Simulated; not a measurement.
The cost of calculations on C33

The system is a supercell of composition C33. A run at the HSE06 level (33 atoms, 1×1×1 shifted k mesh) took 21 s, on one NVIDIA H100 GPU and 2 threads of an AMD EPYC 7R13 (Zen 3), building on an earlier run.

Cell: 33 atoms, edges of 6.186 Å, angles of 109.5°, 5.52 Å³ per atom. Single points with forces, computed with an electronic-structure code. Settings: a 1×1×1 shifted k mesh; spin-polarised; total moment held. Each run used one NVIDIA H100 GPU and 2 threads of an AMD EPYC 7R13 (Zen 3).

Method  Basis        Gap (eV)  Largest force (eV/Å)  Net moment (μB)  Wall time  Notes
LDA     PAW, 420 eV  1.11      0.193                 2.00             2.0 s
PBE     PAW, 550 eV  1.62      0.009                 2.00             2.1 s
r²SCAN  PAW, 500 eV  2.54      0.315                 2.00             1.8 s
HSE06   PAW, 420 eV  –         0.174                 –                21 s       started from an earlier run; also populations, field gradients and analysis of states

No ratio to PBE is drawn for r²SCAN or HSE06, since the runs differ in settings. At one k point in this cell, the results of HSE06 may be off.

Each time is the wall time of a single run on a shared host, where other jobs can slow it. Other jobs may have used the GPU too. The program was a development build of December 2026, and later builds may differ in speed. With spin, its times can include a search for a lower state. Gaps lie between the cell's highest filled and lowest empty level on the k mesh. The 1×1×1 mesh is coarse, and a denser one would cost more. The results hold for the settings shown, and need not be converged.
